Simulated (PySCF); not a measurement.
# C7H8N2 at 3 levels of theory: results, times and hardware

C7H8N2 (SMILES C=Nc1ccccc1N) has 17 atoms, and is taken here as neutral and with spin multiplicity 1. An NMR calculation at the HSE06/6-31++G** level (210 basis functions) needed 48 s in PySCF, on 1 thread of an AMD EPYC 9B45 (Zen 5). Every run below took under a minute.

Neighbour distances: C–N 1.26 to 1.39 Å, C–C 1.38 to 1.41 Å, N–H 1.01 Å, C–H 1.08 to 1.09 Å. NMR calculations with field gradients and a triplet excitation, computed with PySCF 2.14.0 (with in-house routines). Settings: density fitting.

| Method | Basis | Mean C shielding (ppm) | Mean H shielding (ppm) | HOMO–LUMO gap (eV) | Wall time | Hardware |
| --- | --- | --- | --- | --- | --- | --- |
| HSE06 | 6-31++G** (210 functions) | 73.3 | 25.27 | 3.78 | 48 s | 1 thread, AMD EPYC 9B45 (Zen 5) |
| PBE0 | pcSseg-1 (193 functions) | 53.7 | 25.25 | 4.60 | 32 s | 1 thread, Intel Xeon Platinum 8488C (Sapphire Rapids) |
| WP04 | STO-3G (53 functions) | 125.7 | 26.82 | 4.23 | 4.3 s | 1 thread, AMD EPYC 9B45 (Zen 5) |

No ratio to HSE06/6-31++G** is drawn for PBE0/pcSseg-1 or WP04/STO-3G, since the runs differ in hardware or settings.

Each time is the wall time of a single run on a shared host, where other jobs can slow it. The results hold for the settings shown, and need not be converged.
